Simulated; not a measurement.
What PBE and PBE0 cost for C3H6O3

C3H6O3 has 12 atoms, and is taken here with a charge of +1 and with spin multiplicity 2. A run at the PBE0-D4/def2-SVP level (114 basis functions) needed 3.7 s, on 4 threads of an Intel Xeon Platinum 8375C (Ice Lake). Every run below took under a minute.

Neighbour distances: C–O 1.27 to 1.47 Å, C–H 1.08 to 1.09 Å. Single points, computed with an electronic-structure code. Settings: unrestricted. Each one ran with 4 threads of an Intel Xeon Platinum 8375C (Ice Lake).

Method     Basis                     Energy (hartree)  Wall time  Notes
LDA        def2-TZVPP                −340.67243        11 s
PBE-D4     def2-TZVPP                −342.99711        14 s
r²SCAN-D4  def2-TZVPP                −343.20413        19 s
B3LYP-D4   def2-TZVPP                −343.39039        12 s
PBE0-D4    def2-SVP (114 functions)  −342.60479        3.7 s
ωB97M-V    def2-TZVPP                −343.25357        38 s
B2PLYP     def2-TZVPP                −343.12243        20 s       6 frozen orbitals

No ratio to PBE-D4/def2-TZVPP is drawn for the higher levels, because of different settings or searches for a lower state.

The PBE0-D4/def2-SVP run was launched with:
    dft run input.yaml --threads 4 --pin off --max-ram 10240MiB --backend cpu --events-out ev --progress --plain --runs-dir out

Times are wall-clock times, each measured once on a host shared with other jobs, which makes it rough. The program was a development build of December 2026, and later builds may differ in speed. Unless noted, its times include a search for a lower state from other starts. Results belong to these settings; their convergence is not shown here.
